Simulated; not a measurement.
# Si24BiO46 at 2 levels of theory: results, times and hardware

The system is a supercell of composition Si24BiO46 with a charge of −1 per cell. A run at the HSE06 level (71 atoms, 1×1×1 shifted k mesh) took 24 s, on one NVIDIA GB300 GPU and 8 threads of an Arm Neoverse V2. Every run below took under a minute.

Cell: 71 atoms, edges of 9.902, 9.902 and 10.886 Å, angles of 90°, 90° and 120°, 13.02 Å³ per atom. Single point with forces, populations and analysis of states, computed with an electronic-structure code. Settings: plane waves to 420 eV with PAW; a 1×1×1 shifted k mesh; no spin polarisation; symmetry off. HSE06 took 24 s on one NVIDIA GB300 GPU and 8 threads of an Arm Neoverse V2. Result: gap 3.41 eV, largest force 0.456 eV/Å.

Starting cell: 71 atoms, edges of 9.902, 9.902 and 10.886 Å, angles of 90°, 90° and 120°, 13.02 Å³ per atom. Its atoms' positions may differ from those above. Relaxation of the atoms, computed with an electronic-structure code. Further output: populations. Settings: plane waves to 420 eV with PAW; a 1×1×1 shifted k mesh; no spin polarisation; symmetry off. PBEsol took 23 s on one NVIDIA GB300 GPU and 8 threads of an Arm Neoverse V2. Result: gap 2.47 eV.

The HSE06 run was launched with `dft run in.yaml --threads 8 --pin off --max-ram 76000MiB --runs-dir r --events-out ev --progress --plain --backend cuda --devices 0,`.

Each time is the wall time of a single run on a shared host, where other jobs can slow it. Other jobs may have used the GPU too. The times of the program are those of a development build of December 2026. Gaps lie between the cell's highest filled and lowest empty level on the k mesh. The 1×1×1 mesh is coarse, and a denser one would cost more. Results belong to these settings; their convergence is not shown here.
